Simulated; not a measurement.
# Timings for AlSiN2H: HF and r²SCAN

AlSiN2H has 5 atoms, and is taken here as neutral and with spin multiplicity 1. A run at the r²SCAN-D4/def2-SVP level (69 basis functions) finished in 5.1 s, on 1 thread of an AMD EPYC (Zen 3). Every run below took under ten seconds.

Neighbour distances: Al–Si 2.31 Å, Si–N 1.66 Å, Al–N 1.96 Å, Al–H 1.52 Å. Single points, computed with an electronic-structure code. Each run used 1 thread of an AMD EPYC (Zen 3).
- r²SCAN-D4 (def2-SVP, 69 functions; no search from other starts): 5.1 s; energy −641.53772 hartree
- HF (STO-3G, 29 functions): 2.5 s; energy −632.45435 hartree

No ratio is drawn from the two times, since the runs differ in settings. A busy host probably lengthened the run of HF/STO-3G.

The r²SCAN-D4/def2-SVP run was launched with `dft run input.yaml --threads 1 --pin off --max-ram 2610MiB --events-out events.jsonl --progress --plain --runs-dir runs`.

Each time is the wall time of a single run on a shared host, where other jobs can slow it. The program was a development build of December 2026, and later builds may differ in speed. Unless noted, its times include a search for a lower state from other starts. The results hold for the settings shown, and need not be converged.
